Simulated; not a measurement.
Timings for MnCl4: PBE, CCSD(T) and more

MnCl4 has 5 atoms, and is taken here with a charge of −1 and with spin multiplicity 1. A run at the CCSD(T)/def2-SVPD level (142 basis functions) needed 29 s, on 4 threads of an Arm Neoverse V1, building on an earlier run. Every run below took under a minute.

Neighbour distances: Mn–Cl 2.17 Å. Single points, computed with an electronic-structure code. Settings: no search from other starts; started from an earlier run. Each run used 4 threads of an Arm Neoverse V1.

Method     Basis                       Energy (hartree)  Correlation energy (hartree)  HOMO–LUMO gap (eV)  Wall time  Notes
PBE-D4     def2-TZVPD (232 functions)  −2991.15335       –                             0.64                2.9 s
revPBE-D4  def2-TZVPD (232 functions)  −2991.70089       –                             0.69                3.0 s
r²SCAN-D4  def2-TZVPD (232 functions)  −2991.97856       –                             1.29                8.0 s
HF         def2-TZVPD (232 functions)  −2987.98290       –                             12.07               11 s
LC-ωPBE    def2-TZVPD (232 functions)  −2991.39295       –                             9.05                11 s
PBE0-D4    def2-TZVPD (232 functions)  −2991.27616       –                             4.25                7.0 s
ωB97M-V    def2-TZVPD (232 functions)  −2991.94491       –                             9.07                46 s
MP2        def2-TZVPD (232 functions)  −2989.20033       −1.21741                      –                   8.5 s      25 frozen orbitals
CCSD(T)    def2-SVPD (142 functions)   −2988.26039       −1.03065                      –                   29 s       25 frozen orbitals

No ratio to PBE-D4/def2-TZVPD is drawn for the higher levels, because of different settings or a start from an earlier run.

The CCSD(T)/def2-SVPD run was launched with:
    dft run in.yaml --threads 4 --pin off --events-out ev --progress --plain --max-ram 8704MiB

Each time is the wall time of a single run on a shared host, where other jobs can slow it. The times of the program are those of a development build of December 2026. Results belong to these settings; their convergence is not shown here.
